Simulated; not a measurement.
GaSi2H7O at 2 levels of theory: results, times and hardware

GaSi2H7O has 11 atoms, and is taken here as neutral and with spin multiplicity 1. A run at the r²SCAN-D4/def2-SVP level (117 basis functions) took 1.2 s, on 2 threads of an Intel Xeon 6975P-C (Granite Rapids).

Neighbour distances: Ga–O 1.74 Å, Si–Si 2.31 Å, Si–H 1.47 Å, O–H 0.95 Å. No bond of normal length joins GaHO and Si2H6, which come within 3.28 Å. Single points, computed with an electronic-structure code. Each run used 2 threads of an Intel Xeon 6975P-C (Granite Rapids).

Method     Basis                     Energy (hartree)  HOMO–LUMO gap (eV)  Wall time  Notes
r²SCAN-D4  def2-SVP (117 functions)  −2582.68375       5.11                1.2 s      no search from other starts
HF         STO-3G (48 functions)     −2549.95915       –                   0.76 s

No cost ratio is given, since the runs differ in settings.

The r²SCAN-D4/def2-SVP run was launched with:
    dft run input.yaml --threads 2 --pin off --max-ram 4350MiB --events-out events.jsonl --progress --plain --runs-dir runs

Each time is the wall time of a single run on a shared host, where other jobs can slow it. The times of the program are those of a development build of December 2026. Unless noted, its times include a search for a lower state from other starts. Results belong to these settings; their convergence is not shown here.
